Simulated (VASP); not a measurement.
Hf2CdSb3: results and run times by method

The system is a crystal of composition Hf2CdSb3. A run at the r²SCAN level (6 atoms, 5×5×2 shifted k mesh) needed 82 s in VASP, with 1 MPI rank on an AMD EPYC 9R45 (Zen 5). Every run below took under five minutes.

Cell: 6 atoms, space group P-4m2, edges of 4.074, 4.074 and 8.929 Å, angles of 90°, 24.70 Å³ per atom. Single points with forces, stress and fields on a grid, computed with VASP 6.6.1. Settings: plane waves to 520 eV with PAW (Cd, Hf_pv, Sb); no spin polarisation.

Method  k mesh         Gap (eV)  Pressure (GPa)  Largest force (eV/Å)  Wall time  Hardware
PBEsol  8×8×4          none      −7.1            0.432                 3.6 min    1 MPI rank, Intel Xeon Platinum 8488C (Sapphire Rapids)
r²SCAN  5×5×2 shifted  none      −4.9            0.509                 82 s       1 MPI rank, AMD EPYC 9R45 (Zen 5)

No cost ratio is given, since the runs differ in hardware and settings. The time of r²SCAN includes a first step with PBE, which took 16 s.

Each step of the r²SCAN run was launched with:
    mpirun -np 1 vasp_std > vasp.out

Times are wall-clock times, each measured once on a shared host, where other jobs can slow it. The results hold for the settings shown, and need not be converged.
